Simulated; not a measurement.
# Timings for La2NO2: PBE and r²SCAN

The system is a crystal of composition La2NO2. A run at the r²SCAN level (5 atoms, 12×12×6 k mesh) took 18 s, on 1 thread of an Intel Xeon 6975P-C (Granite Rapids). Every run below took under a minute.

Cell: 5 atoms, space group P-3m1, edges of 3.986, 3.986 and 6.187 Å, angles of 90°, 90° and 120°, 17.03 Å³ per atom. Single points with forces and stress, run with an electronic-structure code. Settings: a 12×12×6 k mesh; no spin polarisation. Each run used 1 thread of an Intel Xeon 6975P-C (Granite Rapids).
- PBE (plane waves to 420 eV with PAW; also bands on a path, DOS, Bader charges, populations and fields on a grid): 38 s; no gap, pressure 0.0 GPa, largest force 0.000 eV/Å
- r²SCAN (plane waves to 500 eV with PAW): 18 s; no gap, pressure −1.0 GPa, largest force 0.045 eV/Å

No cost ratio is given, since the runs differ in settings.

The r²SCAN run was launched with `dft run input.yaml --threads 1 --pin off --max-ram 2560MiB --backend cpu --events-out ev --progress --plain --runs-dir out`.

Each time is the wall time of a single run on a host shared with other jobs, which makes it rough. The program was a development build of December 2026, and later builds may differ in speed. The results hold for the settings shown, and need not be converged.
